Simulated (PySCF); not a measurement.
# C4H10O3Si at 2 levels of theory: results, times and hardware

C4H10O3Si (SMILES CC1CO[SiH](O)OC1) has 18 atoms, and is taken here as neutral and with spin multiplicity 1. An NMR calculation at the PBE0/pcSseg-1 level (193 basis functions) took 25 s in PySCF, on 1 thread of an Arm Neoverse V1.

Neighbour distances include: Si–O 1.61 to 1.63 Å, C–O 1.40 Å, C–C 1.53 Å, Si–H 1.45 Å. NMR calculation, computed with PySCF 2.14.0 (with in-house routines). Settings: pcSseg-1 (193 functions); density fitting. PBE0 took 25 s on 1 thread of an Arm Neoverse V1. Result: mean C shielding 136.3 ppm, mean H shielding 28.78 ppm, HOMO–LUMO gap 9.10 eV.

Another geometry was used too. Neighbour distances include: Si–O 1.59 to 1.65 Å, C–O 1.41 Å, C–C 1.53 to 1.54 Å, Si–H 1.43 Å. Single point, computed with PySCF 2.14.0 (with in-house routines). Settings: def2-SVP (166 functions); density fitting. B97-D took 22 s on 1 thread of an Arm Neoverse V1. Result: energy −673.05569 hartree, HOMO–LUMO gap 6.71 eV, dipole 1.54 D.

Times are wall-clock times, each measured once on a shared host, where other jobs can slow it. The results hold for the settings shown, and need not be converged.
